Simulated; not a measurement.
# How long does r²SCAN take for AgI?

The system is a crystal of composition AgI. A run at the r²SCAN level (8 atoms, 4×4×6 k mesh) finished in 7.1 min, on 1 thread of an Arm Neoverse V1.

Cell: 8 atoms, space group P4_2/mnm, edges of 8.052, 8.052 and 4.722 Å, angles of 90°, 38.27 Å³ per atom. Single points, run with an electronic-structure code. Settings: a 4×4×6 k mesh; no spin polarisation. Hardware for each run: 1 thread of an Arm Neoverse V1.

| Method | Basis | Gap (eV) | Pressure (GPa) | Largest force (eV/Å) | Wall time | Notes |
| --- | --- | --- | --- | --- | --- | --- |
| LDA | PAW, 420 eV | 1.10 | −3.5 | 0.073 | 4.7 min | also forces, stress, bands on a path, DOS, Bader charges, populations and fields on a grid |
| PBE | PAW, 420 eV | 1.37 | – | – | 75 s | started from an earlier run; also analysis of states |
| r²SCAN | PAW, 500 eV | 1.86 | −0.6 | 0.019 | 7.1 min | also forces, stress, bands on a path, DOS, Bader charges and populations |

No ratio to PBE is drawn for r²SCAN, since the runs differ in settings.

The r²SCAN run was launched with `dft run input.yaml --threads 1 --pin off --max-ram 2560MiB --backend cpu --events-out ev --progress --plain --runs-dir out`.

Each time is the wall time of a single run on a host shared with other jobs, which makes it rough. The times of the program are those of a development build of December 2026. Gaps are read on the k mesh, which can miss the band edges. The results hold for the settings shown, and need not be converged.
